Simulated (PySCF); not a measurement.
# The cost of calculations on C5H9NSi

C5H9NSi (SMILES Cc1ccn([SiH3])c1) has 16 atoms, and is taken here as neutral and with spin multiplicity 1. An NMR calculation at the PBE0/pcSseg-1 level (171 basis functions) took 23 s in PySCF, on 1 thread of an Arm Neoverse V1. Every run below took under a minute.

Neighbour distances include: Si–N 1.77 Å, C–N 1.38 Å, C–C 1.37 to 1.49 Å, Si–H 1.49 Å. NMR calculations, computed with PySCF 2.14.0 (with in-house routines). Settings: pcSseg-1 (171 functions); density fitting. Hardware for each run: 1 thread of an Arm Neoverse V1.
- KT3: 31 s; mean C shielding 87.2 ppm, mean H shielding 26.87 ppm, HOMO–LUMO gap 4.56 eV
- PBE0 (continuum solvent, chloroform; also field gradients): 23 s; mean C shielding 80.8 ppm, mean H shielding 26.64 ppm, HOMO–LUMO gap 6.68 eV

No ratio is drawn from the two times, since the runs differ in settings.

Each time is the wall time of a single run on a shared host, where other jobs can slow it. Results belong to these settings; their convergence is not shown here.
